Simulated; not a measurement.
# The cost of calculations on Ti3Te

The system is a periodic cell of composition Ti3Te. A run at the r²SCAN level (8 atoms, 8×8×8 k mesh) took 6.7 min, on 1 thread of an Intel Xeon 6975P-C (Granite Rapids).

Cell: 8 atoms, space group P-1, edges of 5.041, 5.682 and 5.863 Å, angles of 61.7°, 79.8° and 78.4°, 18.02 Å³ per atom. Single points with forces, stress, bands on a path, DOS, Bader charges, populations and fields on a grid, run with an electronic-structure code. Settings: an 8×8×8 k mesh; no spin polarisation. Each run used 1 thread of an Intel Xeon 6975P-C (Granite Rapids).
- PBE (plane waves to 420 eV with PAW): 4.2 min; no gap, pressure 0.0 GPa, largest force 0.004 eV/Å
- r²SCAN (plane waves to 500 eV with PAW): 6.7 min; no gap, pressure −1.1 GPa, largest force 0.074 eV/Å

No ratio is drawn from the two times, since the runs differ in settings.

The r²SCAN run was launched with `dft run input.yaml --threads 1 --pin off --max-ram 2560MiB --backend cpu --events-out ev --progress --plain --runs-dir out`.

Times are wall-clock times, each measured once on a host shared with other jobs, which makes it rough. The program was a development build of December 2026, and later builds may differ in speed. Results belong to these settings; their convergence is not shown here.
